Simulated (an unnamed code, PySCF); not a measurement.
# The cost of calculations on C4H4ClN

C4H4ClN (SMILES Clc1ccc[nH]1) has 10 atoms, and is taken here as neutral and with spin multiplicity 1. A run at the CCSD(T)/def2-SVP level (108 basis functions) took 9.0 s in the unnamed code, on 2 threads of an Intel Xeon.

Neighbour distances include: C–Cl 1.71 Å, C–N 1.36 to 1.37 Å, C–C 1.38 to 1.42 Å, N–H 1.01 Å. Single points, run with the unnamed code. Each run used 2 threads of an Intel Xeon.

| Method | Basis | Energy (hartree) | Correlation energy (hartree) | HOMO–LUMO gap (eV) | Dipole (D) | Wall time | Notes |
| --- | --- | --- | --- | --- | --- | --- | --- |
| PBE0 | def2-SVPD (159 functions) | −669.09982 | – | 6.79 | 1.82 | 4.2 s | also forces |
| MP2 | def2-TZVPP (253 functions) | −668.84483 | −1.02939 | – | – | 8.1 s | 10 frozen orbitals |
| CCSD(T) | def2-SVP (108 functions) | −668.31835 | −0.89291 | – | – | 9.0 s | 10 frozen orbitals |

No ratio to PBE0/def2-SVPD is drawn for MP2/def2-TZVPP or CCSD(T)/def2-SVP, since the runs differ in settings.

Another geometry was used too. Neighbour distances include: C–Cl 1.70 Å, C–N 1.36 to 1.37 Å, C–C 1.37 to 1.42 Å, N–H 1.00 Å. Single points with forces, run with PySCF 2.14.0. Each run used 1 thread of an Intel Xeon Platinum 8375C (Ice Lake).

| Method | Basis | Energy (hartree) | HOMO–LUMO gap (eV) | Dipole (D) |
| --- | --- | --- | --- | --- |
| PBE | cc-pVDZ (108 functions) | −669.33767 | 5.05 | 1.86 |
| r²SCAN | 6-31+G* (120 functions) | −669.59707 | 5.31 | 1.86 |
| HF | def2-SVP (108 functions) | −667.42616 | 12.92 | 1.92 |
| PBE0 | def2-SVP (108 functions) | −669.08109 | 7.08 | 1.86 |

The CCSD(T)/def2-SVP run was launched with `dft run input.yaml --threads 2 --pin off --max-ram 4350MiB --events-out events.jsonl --progress --plain --runs-dir runs`.

Each time is the wall time of a single run on a shared host, where other jobs can slow it. The times of the unnamed code are those of a development build of December 2026. Unless noted, its times include a search for a lower state from other starts. The results hold for the settings shown, and need not be converged.
